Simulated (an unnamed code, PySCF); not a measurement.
# What B3LYP cost for CH6N

CH6N (SMILES C[NH3+]) has 8 atoms, and is taken here with a charge of +1 and with spin multiplicity 3, which need not be its ground state. A run at the B3LYP-D4/def2-TZVP level (98 basis functions) needed 88 s in PySCF, on 2 threads of an Intel Xeon at 2.5 GHz (Skylake/Cascade Lake).

Neighbour distances: C–N 1.51 Å, N–H 1.02 Å, C–H 1.09 Å. Single point, run with PySCF 2.14.0. Settings: def2-TZVP (98 functions); unrestricted; density fitting. B3LYP-D4 took 88 s on 2 threads of an Intel Xeon at 2.5 GHz (Skylake/Cascade Lake). Result: energy −95.87181 hartree.

Another geometry was used too. Neighbour distances: C–N 1.48 Å, N–H 1.03 Å, C–H 1.09 Å. Single point, computed with the unnamed code. Settings: def2-SVP (58 functions); unrestricted; no search from other starts; r²SCAN-D4. Result: energy −95.68355 hartree.

The B3LYP-D4/def2-TZVP run was launched with `python input.py`.

Each time is the wall time of a single run on a host shared with other jobs, which makes it rough. The results hold for the settings shown, and need not be converged.
